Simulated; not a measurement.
# Timings for SnH2S2Cl2: BLYP, CCSD(T) and more

SnH2S2Cl2 (SMILES [SH][Sn]([SH])([Cl])[Cl]) has 7 atoms, and is taken here as neutral and with spin multiplicity 1. A run at the CCSD(T)/def2-TZVPP level (246 basis functions) needed 2.8 min, on 4 threads of an Arm Neoverse V2. Every run below took under five minutes.

Neighbour distances: Sn–Cl 2.32 Å, Sn–S 2.37 Å, S–H 1.35 Å. Single points, computed with an electronic-structure code. Settings: core potential. Each one ran with 4 threads of an Arm Neoverse V2.

| Method | Basis | Energy (hartree) | Correlation energy (hartree) | HOMO–LUMO gap (eV) | Dipole (D) | Wall time | Notes |
| --- | --- | --- | --- | --- | --- | --- | --- |
| BLYP-D4 | def2-TZVPP (246 functions) | −1932.45079 | – | 3.46 | – | 2.3 s |  |
| revPBE-D4 | def2-TZVPP (246 functions) | −1932.25019 | – | 3.60 | – | 2.1 s |  |
| B97M-V | def2-TZVPP (246 functions) | −1932.06308 | – | 4.24 | – | 9.0 s |  |
| r²SCAN-D4 | def2-TZVPP (246 functions) | −1932.47108 | – | 4.03 | 0.77 | 5.5 s | also forces |
| HSE06-D4 | def2-TZVPP (246 functions) | −1931.90359 | – | 4.92 | – | 4.3 s |  |
| PBE0-D4 | def2-TZVPP (246 functions) | −1931.93534 | – | 5.69 | – | 3.7 s |  |
| r²SCAN0-D4 | def2-TZVPP (246 functions) | −1932.42695 | – | 5.98 | – | 7.0 s |  |
| B2PLYP | def2-TZVPP (246 functions) | −1931.77529 | – | – | – | 6.0 s | 24 frozen orbitals |
| MP2 | def2-QZVPP (422 functions) | −1930.17054 | −1.32921 | – | – | 15 s | 24 frozen orbitals |
| RPA@PBE | def2-TZVPP (246 functions) | −1930.36467 | −1.64846 | – | – | 6.5 s | 24 frozen orbitals |
| CCSD(T) | def2-TZVPP (246 functions) | −1929.93388 | −1.14333 | – | – | 2.8 min | 24 frozen orbitals |

With matching settings and hardware, B2PLYP/def2-TZVPP took about 2.7 times as long as BLYP-D4/def2-TZVPP, RPA@PBE/def2-TZVPP about 2.9 times and CCSD(T)/def2-TZVPP about 73 times. No ratio to BLYP-D4/def2-TZVPP is drawn for r²SCAN-D4/def2-TZVPP or MP2/def2-QZVPP, since the runs differ in settings.

The CCSD(T)/def2-TZVPP run was launched with `dft run in.yaml --threads 4 --pin off --events-out ev --progress --plain --max-ram 10444MiB`.

Each time is the wall time of a single run on a shared host, where other jobs can slow it. The program was a development build of December 2026, and later builds may differ in speed. Unless noted, its times include a search for a lower state from other starts. Results belong to these settings; their convergence is not shown here.
